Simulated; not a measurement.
CuAsH3Br at 2 levels of theory: results, times and hardware

CuAsH3Br has 6 atoms, and is taken here with a charge of +1 and with spin multiplicity 2. A run at the MP2/def2-SVP level finished in 2.7 min, on 1 thread of an Arm Neoverse V2.

Neighbour distances: Cu–Br 2.22 Å, Cu–As 2.28 Å, As–H 1.51 Å. Single point with forces, run with an electronic-structure code. Settings: def2-SVP; unrestricted. PBE0-D4 took 2.2 min on 1 thread of an Intel Xeon 6975P-C (Granite Rapids). Result: energy −6450.46158 hartree.

Another geometry was used too. Neighbour distances: Cu–Br 2.23 Å, Cu–As 2.27 Å, As–H 1.49 Å. Single point with forces, computed with an electronic-structure code. Settings: def2-SVP; unrestricted. MP2 took 2.7 min on 1 thread of an Arm Neoverse V2. Result: energy −6447.03844 hartree, correlation energy −0.77334 hartree.

The MP2 run was launched with:
    dft run input.yaml --threads 1 --pin off --max-ram 2560MiB --backend cpu --events-out ev --progress --plain --runs-dir out

Each time is the wall time of a single run on a host shared with other jobs, which makes it rough. The times of the program are those of a development build of December 2026. Unless noted, its times include a search for a lower state from other starts. Results belong to these settings; their convergence is not shown here.
